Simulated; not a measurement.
# What r²SCAN and CCSD(T) cost for C4H5FGeO

C4H5FGeO (SMILES Fc1cc[c]([GeH3])o1) has 12 atoms, and is taken here as neutral and with spin multiplicity 1. A run at the CCSD(T)/def2-SVP level (141 basis functions) finished in 40 s, on 4 threads of an Arm Neoverse V1.

Neighbour distances include: Ge–C 1.93 Å, C–F 1.31 Å, C–O 1.33 to 1.39 Å, C–C 1.36 to 1.43 Å. Single points, computed with an electronic-structure code. Hardware for each run: 4 threads of an Arm Neoverse V1.

| Method | Basis | Energy (hartree) | Correlation energy (hartree) | Wall time | Notes |
| --- | --- | --- | --- | --- | --- |
| MP2 | def2-TZVPP (304 functions) | −2405.49714 | −1.36414 | 13 s | 15 frozen orbitals |
| CCSD(T) | def2-SVP (141 functions) | −2404.66721 | −1.18406 | 40 s | 15 frozen orbitals |

No cost ratio is given, since the runs differ in settings.

Another geometry was used too. Neighbour distances include: Ge–C 1.93 Å, C–F 1.33 Å, C–O 1.33 to 1.36 Å, C–C 1.36 to 1.42 Å. Single point, run with an electronic-structure code. Settings: def2-SVP (141 functions); no search from other starts. r²SCAN-D4 took 1.4 s on 2 threads of an Intel Xeon 6975P-C (Granite Rapids). Result: energy −2406.77581 hartree, HOMO–LUMO gap 4.96 eV.

The CCSD(T)/def2-SVP run was launched with `dft run input.yaml --threads 4 --pin off --max-ram 7830MiB --events-out events.jsonl --progress --plain --runs-dir runs`.

Each time is the wall time of a single run on a shared host, where other jobs can slow it. The program was a development build of December 2026, and later builds may differ in speed. Unless noted, its times include a search for a lower state from other starts. The results hold for the settings shown, and need not be converged.
